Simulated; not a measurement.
What PBE and CCSD(T) cost for NaSb2

NaSb2 has 3 atoms, and is taken here with a charge of +1 and with spin multiplicity 1. A run at the CCSD(T)/def2-TZVPP level (132 basis functions) took 17 s, on 4 threads of an Arm Neoverse V1, building on an earlier run.

Neighbour distances: Sb–Sb 2.59 Å, Na–Sb 3.02 Å. Single points, run with an electronic-structure code. Settings: no search from other starts; core potential; started from an earlier run. Each run used 4 threads of an Arm Neoverse V1.

Method     Basis                       Energy (hartree)  Correlation energy (hartree)  HOMO–LUMO gap (eV)  Wall time  Notes
PBE-D4     def2-TZVP (132 functions)   −642.52248        –                             1.71                1.0 s
r²SCAN-D4  def2-TZVP (132 functions)   −642.79399        –                             1.90                2.3 s
PBE0-D4    def2-TZVP (132 functions)   −642.54793        –                             3.07                1.6 s
CCSD(T)    def2-TZVPP (132 functions)  −641.07523        −0.85599                      –                   17 s       9 frozen orbitals

No ratio to PBE-D4/def2-TZVP is drawn for r²SCAN-D4/def2-TZVP, PBE0-D4/def2-TZVP or CCSD(T)/def2-TZVPP, because of different settings or a start from an earlier run.

The CCSD(T)/def2-TZVPP run was launched with:
    dft run in.yaml --threads 4 --pin off --events-out ev --progress --plain --max-ram 3916MiB

Times are wall-clock times, each measured once on a shared host, where other jobs can slow it. The times of the program are those of a development build of December 2026. Results belong to these settings; their convergence is not shown here.
